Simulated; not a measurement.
# The cost of calculations on C3H7GaO

C3H7GaO (SMILES C=[C](C)[GaH][OH]) has 12 atoms, and is taken here as neutral and with spin multiplicity 1. A run at the CCSD(T)/def2-TZVPP level (270 basis functions) needed 2.9 min, on 4 threads of an Intel Xeon Platinum 8488C (Sapphire Rapids).

Neighbour distances include: Ga–O 1.79 Å, Ga–C 1.95 Å, C–C 1.33 to 1.50 Å, Ga–H 1.57 Å. Single points, computed with an electronic-structure code. Each one ran with 4 threads of an Intel Xeon Platinum 8488C (Sapphire Rapids).

| Method | Basis | Energy (hartree) | Correlation energy (hartree) | HOMO–LUMO gap (eV) | Dipole (D) | Wall time | Notes |
| --- | --- | --- | --- | --- | --- | --- | --- |
| BLYP-D4 | def2-TZVPP (270 functions) | −2118.70725 | – | 4.50 | – | 1.6 s |  |
| revPBE-D4 | def2-TZVPP (270 functions) | −2118.51766 | – | 4.62 | – | 1.5 s |  |
| B97M-V | def2-TZVPP (270 functions) | −2118.30463 | – | 4.88 | – | 5.5 s |  |
| r²SCAN-D4 | def2-TZVPP (270 functions) | −2118.57280 | – | 4.97 | 0.73 | 3.4 s | also forces |
| CAM-B3LYP-D4 | def2-TZVPP (270 functions) | −2118.72589 | – | 8.77 | – | 3.0 s |  |
| HSE06-D4 | def2-TZVPP (270 functions) | −2118.20494 | – | 5.75 | – | 3.3 s |  |
| PBE0-D4 | def2-TZVPP (270 functions) | −2118.21670 | – | 6.52 | – | 2.5 s |  |
| PBE-QIDH | def2-TZVPP (270 functions) | −2117.84644 | – | – | – | 6.5 s | 13 frozen orbitals |
| MP2 | def2-QZVPP (527 functions) | −2117.19676 | −1.27262 | – | – | 35 s | 13 frozen orbitals |
| RPA@PBE | def2-TZVPP (270 functions) | −2117.36217 | −1.55984 | – | – | 5.0 s | 13 frozen orbitals |
| CCSD(T) | def2-TZVPP (270 functions) | −2116.91797 | −1.04330 | – | – | 2.9 min | 13 frozen orbitals |

At the same numerical settings on the same kind of machine, PBE-QIDH/def2-TZVPP took about 4.1 times as long as BLYP-D4/def2-TZVPP, RPA@PBE/def2-TZVPP about 3.1 times and CCSD(T)/def2-TZVPP about 110 times. No ratio to BLYP-D4/def2-TZVPP is drawn for r²SCAN-D4/def2-TZVPP or MP2/def2-QZVPP, since the runs differ in settings.

The CCSD(T)/def2-TZVPP run was launched with `dft run in.yaml --threads 4 --pin off --events-out ev --progress --plain --max-ram 10444MiB`.

Times are wall-clock times, each measured once on a shared host, where other jobs can slow it. The times of the program are those of a development build of December 2026. Unless noted, its times include a search for a lower state from other starts. The results hold for the settings shown, and need not be converged.
